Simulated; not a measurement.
# How long does CCSDT(Q) take for MoSiH2?

MoSiH2 has 4 atoms, and is taken here with a charge of +1 and with spin multiplicity 2. A run at the CCSDT(Q)/def2-SVP level (59 basis functions) finished in 10 min, on 1 thread of an Intel Xeon 6975P-C (Granite Rapids).

Neighbour distances: Mo–Si 2.17 Å, Mo–H 1.75 Å, Si–H 1.47 to 1.65 Å. The geometry need not be a minimum. Single points, run with an electronic-structure code. Settings: core potential. Hardware for each run: 1 thread of an Intel Xeon 6975P-C (Granite Rapids).

| Method | Basis | Energy (hartree) | Correlation energy (hartree) | Wall time | Notes |
| --- | --- | --- | --- | --- | --- |
| LDA | def2-SVP (59 functions) | −357.06194 | – | 3.5 s | unrestricted |
| PBE | def2-SVP (59 functions) | −358.25612 | – | 8.5 s | unrestricted |
| r²SCAN | def2-SVP (59 functions) | −358.38861 | – | 26 s | unrestricted; also forces |
| HF | def2-SVP (59 functions) | −357.17791 | – | 6.0 s | unrestricted |
| B3LYP | def2-SVP (59 functions) | −358.42431 | – | 14 s | unrestricted |
| PBE0 | def2-SVP (59 functions) | −358.24673 | – | 11 s | unrestricted; also forces |
| r²SCAN0 | def2-SVP (59 functions) | −358.33696 | – | 22 s | unrestricted |
| B2PLYP | def2-SVP (59 functions) | −358.06069 | – | 29 s | 9 frozen orbitals; unrestricted |
| MP2 | def2-SVP (59 functions) | −357.35755 | −0.21856 | 6.5 s | 9 frozen orbitals; restricted open-shell |
| RPA@PBE | def2-SVP (59 functions) | −357.53034 | −0.40668 | 11 s | 9 frozen orbitals; unrestricted |
| CCSD(T) | def2-mTZVP (61 functions) | −357.45723 | −0.21448 | 33 s | 9 frozen orbitals; restricted open-shell; density fitting |
| CCSDT(Q) | def2-SVP (59 functions) | −357.40835 | −0.26936 | 10 min | 9 frozen orbitals; restricted open-shell |

No ratio to PBE/def2-SVP is drawn for the higher levels, because of different settings or searches for a lower state. ⟨S²⟩ of the unrestricted determinant reaches 2.47, against 0.75 for a pure spin state. The T1 diagnostic reaches 0.090, so coupled cluster is less dependable here than usual.

The CCSDT(Q)/def2-SVP run was launched with `dft run in.yaml --threads 1 --pin off --events-out ev --progress --plain --max-ram 2393MiB`.

Times are wall-clock times, each measured once on a host shared with other jobs, which makes it rough. The times of the program are those of a development build of December 2026. Unless noted, its times include a search for a lower state from other starts. Results belong to these settings; their convergence is not shown here.
